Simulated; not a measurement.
The cost of calculations on SnH4O4

SnH4O4 has 9 atoms, and is taken here with a charge of +1 and with spin multiplicity 2. A run at the PBE0-D4/def2-TZVP level (198 basis functions) needed 13 s, on 4 threads of an Arm Neoverse V2, building on an earlier run. Every run below took under a minute.

Neighbour distances: Sn–O 1.97 Å, O–H 0.97 Å. Single points, run with an electronic-structure code. Settings: def2-TZVP (198 functions); unrestricted; no search from other starts; core potential; started from an earlier run. Each one ran with 4 threads of an Arm Neoverse V2.

Method     Energy (hartree)  Wall time
PBE-D4     −517.12949        3.2 s
r²SCAN-D4  −517.36572        8.5 s
PBE0-D4    −517.09378        13 s

No ratio to PBE-D4 is drawn for r²SCAN-D4 or PBE0-D4, because of a start from an earlier run.

The PBE0-D4 run was launched with:
    dft run in.yaml --threads 4 --pin off --events-out ev --progress --plain --max-ram 3916MiB

Times are wall-clock times, each measured once on a host shared with other jobs, which makes it rough. The program was a development build of December 2026, and later builds may differ in speed. The results hold for the settings shown, and need not be converged.
